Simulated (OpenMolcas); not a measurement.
# The cost of calculations on BClF

BClF has 3 atoms, and is taken here with a charge of +1 and with spin multiplicity 1. A run at the CISD/STO-3G level (19 basis functions) took 1.5 s in OpenMolcas, on 1 thread of an Arm Neoverse V2. Every run below took under ten seconds.

Neighbour distances: B–Cl 1.70 Å, B–F 1.32 Å. Single points, computed with OpenMolcas 26.06. Settings: STO-3G (19 functions). Each one ran with 1 thread of an Arm Neoverse V2.

| Method | Energy (hartree) | Correlation energy (hartree) | HOMO–LUMO gap (eV) | Wall time | Notes |
| --- | --- | --- | --- | --- | --- |
| PBE | −577.52106 | – | 3.25 | 3.3 s |  |
| SVWN5 | −575.40875 | – | 3.25 | 2.9 s |  |
| r²SCAN | −577.80266 | – | 3.67 | 3.9 s |  |
| HF | −576.71576 | – | 13.21 | 1.4 s |  |
| B3LYP | −577.83374 | – | 5.14 | 3.3 s |  |
| M06-2X | −577.86490 | – | 8.03 | 3.9 s |  |
| PBE0 | −577.59731 | – | 5.67 | 3.3 s |  |
| B2PLYP | −577.54902 | – | – | 3.3 s | 7 frozen orbitals |
| MP2 | −576.81629 | −0.10053 | – | 1.4 s | 7 frozen orbitals |
| CISD | −576.82502 | −0.10927 | – | 1.5 s | 7 frozen orbitals |

With matching settings and hardware, r²SCAN took about 1.2 times as long as PBE, PBE0 about as long and B2PLYP about as long. No ratio to PBE is drawn for MP2 or CISD, because of a very short run.

The CISD run was launched with `pymolcas run.inp > run.log`.

Each time is the wall time of a single run on a shared host, where other jobs can slow it. The results hold for the settings shown, and need not be converged.
